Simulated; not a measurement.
# Timings for C8H11N: PBE0 and PBE0-DH

C8H11N has 20 atoms, and is taken here with a charge of −1 and with spin multiplicity 2. A run at the PBE0-DH/ANO-RCC-VTZP level (424 basis functions) needed 35 s, on one NVIDIA H100 GPU and 2 threads of an AMD EPYC 7R13 (Zen 3).

Neighbour distances: C–N 1.38 to 1.44 Å, C–C 1.38 to 1.51 Å, N–H 1.01 Å, C–H 1.08 to 1.10 Å. Single point with forces, computed with an electronic-structure code. Settings: ANO-RCC-VTZP (424 functions); unrestricted; density fitting. PBE0-DH (9 frozen orbitals) took 35 s on one NVIDIA H100 GPU and 2 threads of an AMD EPYC 7R13 (Zen 3). Result: energy −366.06363 hartree.

Another geometry was used too. Neighbour distances: C–N 1.38 to 1.45 Å, C–C 1.39 to 1.52 Å, N–H 1.01 Å, C–H 1.09 to 1.11 Å. Single point, computed with an electronic-structure code. Settings: def2-SVPD (268 functions); unrestricted; no search from other starts. PBE0 took 11 s on 4 threads of an AMD EPYC 7R43 (Zen 3). Result: energy −365.49254 hartree.

The PBE0-DH/ANO-RCC-VTZP run was launched with `dft run in.yaml --threads 2 --pin off --events-out ev --progress --plain --max-ram 22528MiB --backend cuda --devices 0, --max-vram 18GiB`.

Times are wall-clock times, each measured once on a host shared with other jobs, which makes it rough. Other jobs may have used the GPU too. The program was a development build of December 2026, and later builds may differ in speed. Unless noted, its times include a search for a lower state from other starts. Results belong to these settings; their convergence is not shown here.
